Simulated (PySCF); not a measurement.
# CH4N: results and run times by method

CH4N (SMILES [CH2-]N) has 6 atoms, and is taken here with a charge of −1 and with spin multiplicity 1. A run at the CCSD(T)/ma-def2-TZVP level (94 basis functions) needed 27 s in PySCF, on 1 thread of an Arm Neoverse N1. Every run below took under a minute.

Neighbour distances: C–N 1.48 Å, N–H 1.02 to 1.03 Å, C–H 1.11 to 1.12 Å. Single points, computed with PySCF 2.14.0 (with in-house routines). Settings: ma-def2-TZVP (94 functions). Hardware for each run: 1 thread of an Arm Neoverse N1.

| Method | Energy (hartree) | Correlation energy (hartree) | HOMO–LUMO gap (eV) | Wall time | Notes |
| --- | --- | --- | --- | --- | --- |
| OPBE | −95.17297 | – | 0.63 | 3.2 s | density fitting |
| PBE-D3(BJ) | −95.09581 | – | 0.77 | 3.2 s | density fitting |
| r²SCAN-D3(BJ) | −95.15352 | – | 1.30 | 5.8 s | density fitting |
| HF | −94.55860 | – | 5.61 | 0.46 s | density fitting |
| B3LYP-D3(BJ) | −95.22740 | – | 1.80 | 1.8 s | density fitting |
| HSE06 | −95.10501 | – | 1.44 | 3.8 s | density fitting |
| PBE0-D3(BJ) | −95.09826 | – | 2.10 | 1.9 s | density fitting |
| MP2 | −94.96621 | −0.40758 | – | 1.7 s | 2 frozen orbitals |
| CCSD(T) | −95.00265 | −0.44403 | – | 27 s | 2 frozen orbitals |

With matching settings and hardware, HSE06 took about 1.2 times as long as PBE-D3(BJ). No ratio to PBE-D3(BJ) is drawn for the other higher levels, because of different settings or a very short run. The highest filled level lies above zero in at least one run, where the extra charge is then held only by the finite basis. MP2 gives 92 % of the correlation energy of CCSD(T).

Times are wall-clock times, each measured once on a host shared with other jobs, which makes it rough. The results hold for the settings shown, and need not be converged.
